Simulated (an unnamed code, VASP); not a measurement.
# PbI2: results and run times by method

The system is a crystal of composition PbI2. A run at the G₀W₀@PBE level (3 atoms, 6×6×4 k mesh) needed 6.1 min in the unnamed code, on one NVIDIA H100 GPU and 4 threads of an AMD EPYC 7R13 (Zen 3).

Cell: 3 atoms, space group P-3m1, edges of 4.564, 4.564 and 7.047 Å, angles of 90°, 90° and 120°, 42.37 Å³ per atom. Single points, computed with the unnamed code. Settings: a 6×6×4 k mesh; no spin polarisation.

| Method | Basis | Gap (eV) | Pressure (GPa) | Largest force (eV/Å) | Wall time | Hardware | Notes |
| --- | --- | --- | --- | --- | --- | --- | --- |
| PBE | PAW, 420 eV | 2.23 | 1.3 | 0.046 | 4.3 s | 2 threads, AMD EPYC 7R13 (Zen 3) | also forces, stress, bands on a path and fields on a grid |
| r²SCAN | PAW, 500 eV | 2.63 | 0.7 | 0.008 | 4.8 s | 2 threads, AMD EPYC 7R13 (Zen 3) | also forces, stress and bands on a path |
| HF | PAW, 420 eV | 8.08 | 4.3 | 0.195 | 1.8 min | 1 × NVIDIA H100 + 2 threads, AMD EPYC 7R13 (Zen 3) | also forces, stress and bands on a path |
| HSE06 | PAW, 420 eV | 2.93 | 0.7 | 0.073 | 2.4 min | 1 × NVIDIA H100 + 2 threads, AMD EPYC 7R13 (Zen 3) | also forces, stress and bands on a path |
| PBE0 | PAW, 420 eV | 3.57 | 0.7 | 0.072 | 1.8 min | 1 × NVIDIA H100 + 2 threads, AMD EPYC 7R13 (Zen 3) | also forces, stress, bands on a path and fields on a grid |
| G₀W₀@PBE | PAW, 420 eV | 3.27 | – | – | 6.1 min | 1 × NVIDIA H100 + 4 threads, AMD EPYC 7R13 (Zen 3) | 1730 empty bands; screening to 300 eV; contour deformation |
| G₀W₀@PBE0 | PAW, 420 eV | 3.78 | – | – | 8.2 min | 1 × NVIDIA H100 + 4 threads, AMD EPYC 7R13 (Zen 3) | 941 empty bands; screening to 220 eV; contour deformation |
| G₀W₀@r²SCAN | PAW, 500 eV | 3.48 | – | – | 3.7 min | 1 × NVIDIA H100 + 4 threads, AMD EPYC 7R13 (Zen 3) | 941 empty bands; screening to 220 eV; contour deformation |

No ratio to PBE is drawn for the higher levels, since the runs differ in hardware or settings. The gap is 0.70 eV wider with HSE06 than with PBE. The 3.27 eV of G₀W₀@PBE is a quasiparticle gap; its starting point has 2.23 eV.

Another cell: 3 atoms, space group P-3m1, edges of 4.555, 4.555 and 6.977 Å, angles of 90°, 90° and 120°, 41.79 Å³ per atom. Single points, run with VASP 6.6.1. Settings: no spin polarisation.

| Method | Basis | k mesh | Gap (eV) | Pressure (GPa) | Largest force (eV/Å) | Hardware | Notes |
| --- | --- | --- | --- | --- | --- | --- | --- |
| PBE | PAW (I, Pb_d), 500 eV | 3×3×2 | 2.21 | 1.8 | 0.130 | 1 MPI rank, Intel Xeon Platinum 8488C (Sapphire Rapids) | also forces, stress and fields on a grid |
| r²SCAN | PAW (I, Pb_d), 550 eV | 3×3×2 | 2.61 | 1.3 | 0.084 | 1 MPI rank, Intel Xeon Platinum 8259CL (Cascade Lake) | also forces and stress |
| HSE06 | PAW (I, Pb_d), 400 eV | 4×4×3 | 3.11 | 1.2 | 0.056 | 1 × NVIDIA H100 + 1 MPI rank, AMD EPYC 7R13 (Zen 3) | also forces and stress |
| G₀W₀@PBEsol | PAW (I_GW, Pb_d_GW), 500 eV | 3×3×2 | 2.81 | – | – | 1 MPI rank, Intel Xeon 6975P-C (Granite Rapids) | 55 bands; screening to 80 eV; PRECFOCK = Fast |

The 2.81 eV of G₀W₀@PBEsol is a quasiparticle gap; its starting point has 2.11 eV.

The starting cell is the same as just above. Relaxations of cell and atoms, run with the unnamed code. Settings: no spin polarisation.

| Method | Basis | k mesh | Relaxed volume (Å³/atom) | Gap (eV) | Wall time | Hardware | Notes |
| --- | --- | --- | --- | --- | --- | --- | --- |
| PBE | PAW, 420 eV | 9×9×4 | 48.60 | 2.43 | 91 s | 2 threads, AMD EPYC (Zen 3) | also fields on a grid |
| r²SCAN | PAW, 500 eV | 10×10×6 | 45.21 | 2.77 | 79 s | 1 thread, Intel Xeon 6975P-C (Granite Rapids) |  |

No ratio is drawn from the two times, since the runs differ in hardware and settings.

The r²SCAN (unnamed code, relaxation) run was launched with `dft run input.yaml --threads 1 --pin off --max-ram 3072MiB --backend cpu --events-out ev --progress --plain --runs-dir out`.

Times are wall-clock times, each measured once on a host shared with other jobs, which makes it rough. Other jobs may have used the GPU too. The times of the unnamed code are those of a development build of December 2026. Gaps are read on the k mesh, which can miss the band edges. Results belong to these settings; their convergence is not shown here.
